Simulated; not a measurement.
# C3H9Cl2GaOSi: results and run times by method

C3H9Cl2GaOSi has 17 atoms, and is taken here with a charge of +1 and with spin multiplicity 2. A run at the MP2/def2-QZVPP level (797 basis functions) finished in 78 s, on one NVIDIA H100 GPU and 4 threads of an AMD EPYC 7R13 (Zen 3). Every run below took under five minutes.

Neighbour distances include: Ga–Cl 2.11 to 2.12 Å, Ga–O 1.75 Å, Si–O 1.66 Å, Si–C 1.86 to 1.87 Å. Single points, computed with an electronic-structure code. Settings: unrestricted. Each one ran with one NVIDIA H100 GPU and 4 threads of an AMD EPYC 7R13 (Zen 3).

| Method | Basis | Energy (hartree) | Correlation energy (hartree) | Wall time | Notes |
| --- | --- | --- | --- | --- | --- |
| PBE-D4 | def2-TZVPP (424 functions) | −3328.65794 | – | 34 s |  |
| r²SCAN-D4 | def2-TZVPP (424 functions) | −3329.51089 | – | 42 s |  |
| B3LYP-D4 | def2-TZVPP (424 functions) | −3329.83093 | – | 69 s |  |
| PBE0-D4 | def2-TZVPP (424 functions) | −3328.80610 | – | 39 s |  |
| ωB97M-V | def2-TZVPP (424 functions) | −3329.43012 | – | 73 s |  |
| B2PLYP | def2-TZVPP (424 functions) | −3328.78766 | – | 43 s | 28 frozen orbitals |
| MP2 | def2-TZVPP (424 functions) | −3326.34554 | −1.45168 | 25 s | 28 frozen orbitals |
| MP2 | def2-QZVPP (797 functions) | −3326.77418 | −1.79601 | 78 s | 28 frozen orbitals |

No ratio to PBE-D4/def2-TZVPP is drawn for the higher levels, because of different settings or searches for a lower state.

The MP2/def2-QZVPP run was launched with `dft run in.yaml --threads 4 --pin off --events-out ev --progress --plain --max-ram 66560MiB --backend cuda --devices 0, --max-vram 37GiB`.

Each time is the wall time of a single run on a host shared with other jobs, which makes it rough. Other jobs may have used the GPU too. The program was a development build of December 2026, and later builds may differ in speed. Unless noted, its times include a search for a lower state from other starts. The results hold for the settings shown, and need not be converged.
